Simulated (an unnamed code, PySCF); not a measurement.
# C3H9OPSi at 3 levels of theory: results, times and hardware

C3H9OPSi (SMILES O=[PH]1CCC1[SiH3]) has 15 atoms, and is taken here as neutral and with spin multiplicity 1.

Neighbour distances include: P–O 1.46 Å, C–P 1.84 Å, Si–C 1.90 Å, C–C 1.54 to 1.55 Å. Single points, run with the unnamed code. Hardware for each run: 4 threads of an Arm Neoverse V2.

| Method | Basis | Energy (hartree) | Wall time | Notes |
| --- | --- | --- | --- | --- |
| r²SCAN-D4 | def2-SVP (137 functions) | −825.28563 | 1.5 s | no search from other starts |
| HF | STO-3G (47 functions) | −813.70141 | 0.16 s |  |

No ratio is drawn from the two times, since the runs differ in settings.

Another geometry was used too. Neighbour distances include: P–O 1.48 Å, C–P 1.87 to 1.89 Å, Si–C 2.03 Å, C–C 1.47 to 1.55 Å. TDDFT calculation with polarisability, computed with PySCF 2.14.0 (with in-house routines). Settings: def2-SVPD (203 functions); density fitting; CAM-B3LYP (5 singlets and 2 triplets). Result: lowest singlet excitation 6.47 eV, HOMO–LUMO gap 9.61 eV.

The r²SCAN-D4/def2-SVP run was launched with `dft run input.yaml --threads 4 --pin off --max-ram 7830MiB --events-out events.jsonl --progress --plain --runs-dir runs`.

Each time is the wall time of a single run on a shared host, where other jobs can slow it. The times of the unnamed code are those of a development build of December 2026. Unless noted, its times include a search for a lower state from other starts. Results belong to these settings; their convergence is not shown here.
